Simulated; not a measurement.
# CaB2H8: results and run times by method

The system is a periodic cell of composition CaB2H8. A run at the r²SCAN level (22 atoms, 4×4×7 k mesh) needed 32 s, on 1 thread of an Intel Xeon Platinum 8488C (Sapphire Rapids). Every run below took under five minutes.

Cell: 22 atoms, space group P4_2/m, edges of 6.979, 6.979 and 4.362 Å, angles of 90°, 9.66 Å³ per atom. Single points with forces, stress and field gradients, computed with an electronic-structure code. Settings: a 4×4×7 k mesh; no spin polarisation. Each one ran with 1 thread of an Intel Xeon Platinum 8488C (Sapphire Rapids).

| Method | Basis | Gap (eV) | Pressure (GPa) | Largest force (eV/Å) | Wall time | Notes |
| --- | --- | --- | --- | --- | --- | --- |
| PBE | PAW with unfrozen cores, 420 eV | 5.12 | −0.2 | 0.122 | 67 s |  |
| r²SCAN | PAW, 500 eV | 5.62 | −1.3 | 0.174 | 32 s | also populations |

No ratio is drawn from the two times, since the runs differ in settings.

The r²SCAN run was launched with `dft run input.yaml --threads 1 --pin off --max-ram 2560MiB --backend cpu --events-out ev --progress --plain --runs-dir out`.

Times are wall-clock times, each measured once on a shared host, where other jobs can slow it. The times of the program are those of a development build of December 2026. Gaps are read on the k mesh, which can miss the band edges. The results hold for the settings shown, and need not be converged.
